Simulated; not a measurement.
# C2H3AuBrN at 3 levels of theory: results, times and hardware

C2H3AuBrN has 8 atoms, and is taken here as neutral and with spin multiplicity 3, which need not be its ground state. A run at the PBE0-D4/def2-TZVP level (199 basis functions) finished in 50 s, on 4 threads of an Arm Neoverse V2. Every run below took under five minutes.

Neighbour distances include: Au–Br 2.38 Å, Au–N 1.98 Å, C–N 1.17 Å, C–C 1.45 Å. Single points, computed with an electronic-structure code. Settings: def2-TZVP (199 functions); unrestricted; no search from other starts; core potential. Each one ran with 4 threads of an Arm Neoverse V2.
- PBE-D4 (started from an earlier run): 25 s; energy −2842.10173 hartree
- r²SCAN-D4 (started from an earlier run): 2.2 min; energy −2842.56773 hartree
- PBE0-D4: 50 s; energy −2842.13231 hartree

No ratio to PBE-D4 is drawn for r²SCAN-D4 or PBE0-D4, because of different settings or a start from an earlier run.

The PBE0-D4 run was launched with `dft run in.yaml --threads 4 --pin off --events-out ev --progress --plain --max-ram 3916MiB`.

Each time is the wall time of a single run on a host shared with other jobs, which makes it rough. The program was a development build of December 2026, and later builds may differ in speed. The results hold for the settings shown, and need not be converged.
